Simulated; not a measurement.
# C3H10BPS at 2 levels of theory: results, times and hardware

C3H10BPS (SMILES P[BH2-][S+]1CCC1) has 16 atoms, and is taken here as neutral and with spin multiplicity 1. A run at the r²SCAN-D4/def2-SVP level (142 basis functions) needed 1.2 s, on 4 threads of an Intel Xeon 6975P-C (Granite Rapids). Every run below took under ten seconds.

Neighbour distances include: C–S 1.84 to 1.85 Å, B–S 1.97 Å, B–P 1.98 Å, C–C 1.53 Å. Single points, computed with an electronic-structure code. Each one ran with 4 threads of an Intel Xeon 6975P-C (Granite Rapids).

| Method | Basis | Energy (hartree) | Wall time | Notes |
| --- | --- | --- | --- | --- |
| r²SCAN-D4 | def2-SVP (142 functions) | −884.21112 | 1.2 s | no search from other starts |
| HF | STO-3G (48 functions) | −872.50293 | 0.16 s |  |

No ratio is drawn from the two times, since the runs differ in settings.

The r²SCAN-D4/def2-SVP run was launched with `dft run input.yaml --threads 4 --pin off --max-ram 7830MiB --events-out events.jsonl --progress --plain --runs-dir runs`.

Times are wall-clock times, each measured once on a host shared with other jobs, which makes it rough. The program was a development build of December 2026, and later builds may differ in speed. Unless noted, its times include a search for a lower state from other starts. Results belong to these settings; their convergence is not shown here.
